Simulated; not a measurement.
# How long does CCSD(T) take for Si2N3H7F2?

Si2N3H7F2 (SMILES N[SiH](F)N[SiH](N)F) has 14 atoms, and is taken here as neutral and with spin multiplicity 1. A run at the CCSD(T)/def2-TZVPP level (337 basis functions) took 7.5 s, on one NVIDIA H100 GPU and 2 threads of an AMD EPYC 7R13 (Zen 3). Every run below took under ten seconds.

Neighbour distances: Si–F 1.60 Å, Si–N 1.68 to 1.72 Å, Si–H 1.48 Å, N–H 1.00 to 1.01 Å. Single points, run with an electronic-structure code. Hardware for each run: one NVIDIA H100 GPU and 2 threads of an AMD EPYC 7R13 (Zen 3).

| Method | Basis | Energy (hartree) | Correlation energy (hartree) | HOMO–LUMO gap (eV) | Dipole (D) | Wall time | Notes |
| --- | --- | --- | --- | --- | --- | --- | --- |
| PBE-D4 | def2-TZVPP (337 functions) | −946.92448 | – | 6.14 | 2.07 | 2.3 s | also forces |
| r²SCAN-D4 | def2-TZVPP (337 functions) | −947.39474 | – | 7.16 | 2.08 | 2.6 s | also forces |
| PBE0-D4 | def2-TZVPP (337 functions) | −946.99504 | – | 8.46 | – | 2.2 s |  |
| ωB97M-V | def2-TZVPP (337 functions) | −947.46830 | – | 12.27 | 2.06 | 3.5 s | also forces |
| ωB97X-V | def2-TZVPP (337 functions) | −947.40289 | – | 12.84 | – | 2.6 s |  |
| B2PLYP | def2-TZVPP (337 functions) | −947.14570 | – | – | – | 2.7 s | 15 frozen orbitals |
| MP2 | def2-QZVPP (635 functions) | −946.18083 | −1.48736 | – | – | 4.1 s | 15 frozen orbitals |
| CCSD(T) | def2-TZVPP (337 functions) | −946.11373 | −1.45759 | – | – | 7.5 s | 15 frozen orbitals |

No ratio to PBE-D4/def2-TZVPP is drawn for the higher levels, because of different settings or a GPU on a shared host.

The CCSD(T)/def2-TZVPP run was launched with `dft run in.yaml --threads 2 --pin off --events-out ev --progress --plain --max-ram 22528MiB --backend cuda --devices 0, --max-vram 18GiB`.

Times are wall-clock times, each measured once on a host shared with other jobs, which makes it rough. Other jobs may have used the GPU too. The program was a development build of December 2026, and later builds may differ in speed. Unless noted, its times include a search for a lower state from other starts. Results belong to these settings; their convergence is not shown here.
